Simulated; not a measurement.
# Timings for AlBSiH3OF: HF and r²SCAN

AlBSiH3OF has 8 atoms, and is taken here as neutral and with spin multiplicity 1. A run at the r²SCAN-D4/def2-SVP level (93 basis functions) finished in 3.6 s, on 1 thread of an Arm Neoverse V1. Every run below took under ten seconds.

Neighbour distances include: Al–Si 2.71 Å, Al–F 1.66 Å, Si–O 1.58 Å, Al–O 1.82 Å. Single points, computed with an electronic-structure code. Hardware for each run: 1 thread of an Arm Neoverse V1.

| Method | Basis | Energy (hartree) | HOMO–LUMO gap (eV) | Wall time | Notes |
| --- | --- | --- | --- | --- | --- |
| r²SCAN-D4 | def2-SVP (93 functions) | −733.19799 | 1.83 | 3.6 s | no search from other starts |
| HF | STO-3G (36 functions) | −722.56317 | – | 0.24 s |  |

No ratio is drawn from the two times, since the runs differ in settings.

The r²SCAN-D4/def2-SVP run was launched with `dft run input.yaml --threads 1 --pin off --max-ram 2610MiB --events-out events.jsonl --progress --plain --runs-dir runs`.

Times are wall-clock times, each measured once on a host shared with other jobs, which makes it rough. The times of the program are those of a development build of December 2026. Unless noted, its times include a search for a lower state from other starts. Results belong to these settings; their convergence is not shown here.
